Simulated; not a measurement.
# MgSnF6: results and run times by method

The system is a crystal of composition MgSnF6. A run at the HSE06 level (8 atoms, 4×4×4 k mesh) finished in 55 s, on 4 threads of an Intel Xeon 6975P-C (Granite Rapids). Every run below took under a minute.

Cell: 8 atoms, space group R-3, edges of 5.478 Å, angles of 56.6°, 13.39 Å³ per atom. Single points with forces, stress and bands on a path, run with an electronic-structure code. Settings: no spin polarisation. Each one ran with 4 threads of an Intel Xeon 6975P-C (Granite Rapids).
- PBE (plane waves to 420 eV with PAW; 6×6×6 mesh): 2.8 s; gap 5.46 eV, pressure 5.1 GPa, largest force 0.308 eV/Å
- r²SCAN (plane waves to 500 eV with PAW; 6×6×6 mesh): 3.9 s; gap 6.32 eV, pressure 0.0 GPa, largest force 0.001 eV/Å
- HSE06 (plane waves to 420 eV with PAW; 4×4×4 mesh): 55 s; gap 7.80 eV, pressure 0.5 GPa, largest force 0.130 eV/Å
- PBE0 (plane waves to 420 eV with PAW; 4×4×4 mesh; also fields on a grid): 43 s; gap 8.57 eV, pressure 0.5 GPa, largest force 0.131 eV/Å

No ratio to PBE is drawn for r²SCAN, HSE06 or PBE0, since the runs differ in settings.

Starting cell: 8 atoms, space group R-3, edges of 5.595 Å, angles of 58.5°, 14.94 Å³ per atom. Relaxation of cell and atoms, run with an electronic-structure code. Settings: plane waves to 500 eV with PAW; a 6×6×6 k mesh; no spin polarisation. r²SCAN took 30 s on 4 threads of an Intel Xeon 6975P-C (Granite Rapids). Result: relaxed volume 13.39 Å³/atom, gap 6.32 eV.

The HSE06 run was launched with `dft run input.yaml --threads 4 --pin off --max-ram 5529MiB --backend cpu --events-out ev --progress --plain --runs-dir out`.

Times are wall-clock times, each measured once on a shared host, where other jobs can slow it. The times of the program are those of a development build of December 2026. Gaps are read on the k mesh, which can miss the band edges. The results hold for the settings shown, and need not be converged.
